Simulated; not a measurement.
# What r²SCAN and CCSD(T) cost for CH2B2F

CH2B2F (SMILES FB1[BH-]=C1) has 6 atoms, and is taken here with a charge of −1 and with spin multiplicity 1. A run at the CCSD(T)/def2-SVPD level (99 basis functions) took 18 s, on 1 thread of an AMD EPYC (Zen 3). Every run below took under a minute.

Neighbour distances include: B–F 1.39 Å, B–C 1.46 to 1.49 Å, B–B 1.60 Å, C–H 1.10 Å. Single points, run with an electronic-structure code. Each run used 1 thread of an AMD EPYC (Zen 3).
- PBE0 (def2-TZVPD, 169 functions; also forces): 11 s; energy −188.74182 hartree, HOMO–LUMO gap 4.36 eV
- MP2 (def2-TZVPPD, 185 functions; 4 frozen orbitals): 10 s; energy −188.53741 hartree, correlation energy −0.62317 hartree
- CCSD(T) (def2-SVPD, 99 functions; 4 frozen orbitals): 18 s; energy −188.25649 hartree, correlation energy −0.55668 hartree

No ratio to PBE0/def2-TZVPD is drawn for MP2/def2-TZVPPD or CCSD(T)/def2-SVPD, since the runs differ in settings.

Another geometry was used too. Neighbour distances include: B–F 1.44 Å, B–C 1.46 to 1.48 Å, B–B 1.55 Å, C–H 1.10 Å. Single point, computed with an electronic-structure code. Settings: def2-SVPD (99 functions); no search from other starts. r²SCAN-D4 took 3.9 s on 1 thread of an AMD EPYC (Zen 3). Result: energy −188.64308 hartree.

The CCSD(T)/def2-SVPD run was launched with `dft run input.yaml --threads 1 --pin off --max-ram 2610MiB --events-out events.jsonl --progress --plain --runs-dir runs`.

Each time is the wall time of a single run on a host shared with other jobs, which makes it rough. The program was a development build of December 2026, and later builds may differ in speed. Unless noted, its times include a search for a lower state from other starts. The results hold for the settings shown, and need not be converged.
